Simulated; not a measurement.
# C2H6BFS at 12 levels of theory: results, times and hardware

C2H6BFS (SMILES CCB(F)S) has 11 atoms, and is taken here as neutral and with spin multiplicity 1. A run at the CCSD(T)/def2-TZVPP level (250 basis functions) took 1.9 min, on 4 threads of an Arm Neoverse V2.

Neighbour distances include: B–S 1.81 Å, B–F 1.33 Å, C–C 1.53 Å, B–C 1.56 Å. Single points, computed with an electronic-structure code. Each one ran with 4 threads of an Arm Neoverse V2.

| Method | Basis | Energy (hartree) | Correlation energy (hartree) | HOMO–LUMO gap (eV) | Dipole (D) | Wall time | Notes |
| --- | --- | --- | --- | --- | --- | --- | --- |
| LDA | def2-TZVPP (250 functions) | −599.85550 | – | 5.49 | – | 1.2 s |  |
| revPBE-D4 | def2-TZVPP (250 functions) | −602.78616 | – | 5.67 | – | 1.9 s |  |
| B97M-V | def2-TZVPP (250 functions) | −602.78326 | – | 6.37 | – | 8.0 s |  |
| r²SCAN-D4 | def2-TZVPP (250 functions) | −602.77077 | – | 6.26 | 0.44 | 4.1 s | also forces |
| HF | aug-cc-pVTZ (372 functions) | −601.08125 | – | – | 0.60 | 7.5 s | also forces |
| HSE06-D4 | def2-TZVPP (250 functions) | −602.52278 | – | 7.03 | – | 2.6 s |  |
| PBE0-D4 | def2-TZVPP (250 functions) | −602.54157 | – | 7.82 | – | 2.4 s |  |
| r²SCANh-D4 | def2-TZVPP (250 functions) | −602.76095 | – | 7.05 | – | 4.1 s |  |
| PBE-QIDH | def2-TZVPP (250 functions) | −602.42487 | – | – | – | 4.3 s | 9 frozen orbitals |
| MP2 | def2-QZVPP (478 functions) | −602.04379 | −0.94170 | – | – | 20 s | 9 frozen orbitals |
| RPA@PBE | def2-TZVPP (250 functions) | −602.46432 | −1.43741 | – | – | 4.7 s | 9 frozen orbitals |
| CCSD(T) | def2-TZVPP (250 functions) | −602.03760 | −0.95576 | – | – | 1.9 min | 9 frozen orbitals |

On like hardware and at like settings, PBE-QIDH/def2-TZVPP took about 3.5 times as long as LDA/def2-TZVPP, RPA@PBE/def2-TZVPP about 3.9 times and CCSD(T)/def2-TZVPP about 95 times. No ratio to LDA/def2-TZVPP is drawn for r²SCAN-D4/def2-TZVPP or MP2/def2-QZVPP, since the runs differ in settings.

The CCSD(T)/def2-TZVPP run was launched with `dft run in.yaml --threads 4 --pin off --events-out ev --progress --plain --max-ram 10444MiB`.

Each time is the wall time of a single run on a shared host, where other jobs can slow it. The program was a development build of December 2026, and later builds may differ in speed. Unless noted, its times include a search for a lower state from other starts. The results hold for the settings shown, and need not be converged.
